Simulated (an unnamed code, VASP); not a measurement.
# How long does r²SCAN take for WSi2?

The system is a crystal of composition WSi2. A relaxation of cell and atoms at the r²SCAN level (9 atoms, 12×12×6 k mesh) finished in 12 min in the unnamed code, on 2 threads of an AMD EPYC (Zen 3).

Starting cell: 9 atoms, space group P6_422, edges of 4.714, 4.714 and 6.465 Å, angles of 90°, 90° and 120°, 13.83 Å³ per atom. Relaxation of cell and atoms, run with the unnamed code. Settings: plane waves to 500 eV with PAW; a 12×12×6 k mesh; no spin polarisation. r²SCAN took 12 min on 2 threads of an AMD EPYC (Zen 3). Result: relaxed volume 13.34 Å³/atom, gap 0.13 eV.

Starting cell: 9 atoms, space group P6_422, edges of 4.616, 4.616 and 6.641 Å, angles of 90°, 90° and 120°, 13.62 Å³ per atom. Relaxation of cell and atoms, computed with VASP 6.6.1. Settings: plane waves to 600 eV with PAW (Si, W_sv); a 12×12×6 k mesh; no spin polarisation. PBE result: relaxed volume 13.63 Å³/atom, gap 0.01 eV.

A busy host probably lengthened the run of PBE.

The r²SCAN run was launched with `dft run input.yaml --threads 2 --pin off --max-ram 5120MiB --backend cpu --events-out ev --progress --plain --runs-dir out`.

Times are wall-clock times, each measured once on a shared host, where other jobs can slow it. The unnamed code was a development build of December 2026, and later builds may differ in speed. Gaps are read on the k mesh, which can miss the band edges. Results belong to these settings; their convergence is not shown here.
